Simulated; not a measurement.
# What PBE and r²SCAN cost for Be4Te3O

The system is a crystal of composition Be4Te3O. A run at the r²SCAN level (8 atoms, 8×8×8 k mesh) needed 37 s, on 2 threads of an Arm Neoverse V1. Every run below took under a minute.

Cell: 8 atoms, space group I-42m, edges of 6.279 Å, angles of 130.4°, 130.4° and 72.7°, 17.52 Å³ per atom. Single points with forces, stress and bands on a path, run with an electronic-structure code. Settings: an 8×8×8 k mesh; no spin polarisation. Hardware for each run: 2 threads of an Arm Neoverse V1.

| Method | Basis | Gap (eV) | Pressure (GPa) | Largest force (eV/Å) | Wall time |
| --- | --- | --- | --- | --- | --- |
| PBE | PAW, 420 eV | 1.18 | 0.3 | 0.018 | 19 s |
| r²SCAN | PAW, 500 eV | 1.58 | 0.0 | 0.002 | 37 s |

No cost ratio is given, since the runs differ in settings.

The r²SCAN run was launched with `dft run input.yaml --threads 2 --pin off --max-ram 3686MiB --backend cpu --events-out ev --progress --plain --runs-dir out`.

Times are wall-clock times, each measured once on a host shared with other jobs, which makes it rough. The program was a development build of December 2026, and later builds may differ in speed. Gaps are read on the k mesh, which can miss the band edges. The results hold for the settings shown, and need not be converged.
